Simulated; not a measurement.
# CH9NOSi2 at 10 levels of theory: results, times and hardware

CH9NOSi2 (SMILES C[Si](N)(O)[SiH3]) has 14 atoms, and is taken here as neutral and with spin multiplicity 1. A run at the CCSD(T)/def2-TZVPP level (303 basis functions) needed 6.0 s, on one NVIDIA H100 GPU and 2 threads of an AMD EPYC 7R13 (Zen 3). Every run below took under ten seconds.

Neighbour distances include: Si–Si 2.35 Å, Si–O 1.65 Å, Si–N 1.72 Å, Si–C 1.87 Å. Single points, computed with an electronic-structure code. Hardware for each run: one NVIDIA H100 GPU and 2 threads of an AMD EPYC 7R13 (Zen 3).

| Method | Basis | Energy (hartree) | Correlation energy (hartree) | HOMO–LUMO gap (eV) | Dipole (D) | Wall time | Notes |
| --- | --- | --- | --- | --- | --- | --- | --- |
| PBE-D4 | def2-TZVPP (303 functions) | −752.16573 | – | 5.47 | 2.54 | 4.3 s | also forces |
| r²SCAN-D4 | def2-TZVPP (303 functions) | −752.52650 | – | 6.09 | 2.55 | 4.8 s | also forces |
| PBE0-D4 | def2-TZVPP (303 functions) | −752.23803 | – | 7.55 | – | 4.3 s |  |
| ωB97M-V | def2-TZVPP (303 functions) | −752.54804 | – | 11.23 | 2.51 | 7.0 s | also forces |
| ωB97X-V | def2-TZVPP (303 functions) | −752.52519 | – | 11.81 | – | 5.5 s |  |
| B2PLYP | def2-TZVPP (303 functions) | −752.29403 | – | – | – | 3.3 s | 13 frozen orbitals |
| MP2 | def2-QZVPP (581 functions) | −751.45619 | −0.95121 | – | – | 5.5 s | 13 frozen orbitals |
| CCSD(T) | def2-TZVPP (303 functions) | −751.45335 | −0.97522 | – | – | 6.0 s | 13 frozen orbitals |

No ratio to PBE-D4/def2-TZVPP is drawn for the higher levels, because of different settings or a GPU on a shared host.

Another geometry was used too. Neighbour distances include: Si–Si 2.35 Å, Si–O 1.66 Å, Si–N 1.71 Å, Si–C 1.86 Å. Single points, run with an electronic-structure code. Settings: def2-TZVPP (303 functions). Each run used 4 threads of an Intel Xeon Platinum 8488C (Sapphire Rapids).

| Method | Energy (hartree) | Correlation energy (hartree) | HOMO–LUMO gap (eV) | Wall time | Notes |
| --- | --- | --- | --- | --- | --- |
| revPBE-D4 | −752.51910 | – | 5.62 | 1.8 s |  |
| RPA@PBE | −751.90921 | −1.49660 | – | 6.0 s | 13 frozen orbitals |

With matching settings and hardware, RPA@PBE took about 3.3 times as long as revPBE-D4.

The CCSD(T)/def2-TZVPP run was launched with `dft run in.yaml --threads 2 --pin off --events-out ev --progress --plain --max-ram 32768MiB --backend cuda --devices 0, --max-vram 18GiB`.

Each time is the wall time of a single run on a shared host, where other jobs can slow it. Other jobs may have used the GPU too. The times of the program are those of a development build of December 2026. Unless noted, its times include a search for a lower state from other starts. The results hold for the settings shown, and need not be converged.
